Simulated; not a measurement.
# How long does r²SCAN take for MgCd3Se4?

The system is a crystal of composition MgCd3Se4. A run at the r²SCAN level (8 atoms, 10×10×4 k mesh) took 6.4 min, on 1 thread of an Arm Neoverse V1.

Cell: 8 atoms, space group P4/mmm, edges of 4.021, 4.021 and 11.393 Å, angles of 90°, 23.02 Å³ per atom. Single points with forces, stress, bands on a path, DOS, Bader charges, populations and fields on a grid, run with an electronic-structure code. Settings: a 10×10×4 k mesh; no spin polarisation. Hardware for each run: 1 thread of an Arm Neoverse V1.

| Method | Basis | Gap (eV) | Pressure (GPa) | Largest force (eV/Å) | Wall time |
| --- | --- | --- | --- | --- | --- |
| LDA | PAW, 420 eV | none | −5.3 | 0.114 | 4.2 min |
| PBE | PAW, 420 eV | none | 0.0 | 0.005 | 4.0 min |
| r²SCAN | PAW, 500 eV | none | −1.6 | 0.031 | 6.4 min |

No ratio to PBE is drawn for r²SCAN, since the runs differ in settings.

The r²SCAN run was launched with `dft run input.yaml --threads 1 --pin off --max-ram 2560MiB --backend cpu --events-out ev --progress --plain --runs-dir out`.

Each time is the wall time of a single run on a shared host, where other jobs can slow it. The times of the program are those of a development build of December 2026. Results belong to these settings; their convergence is not shown here.
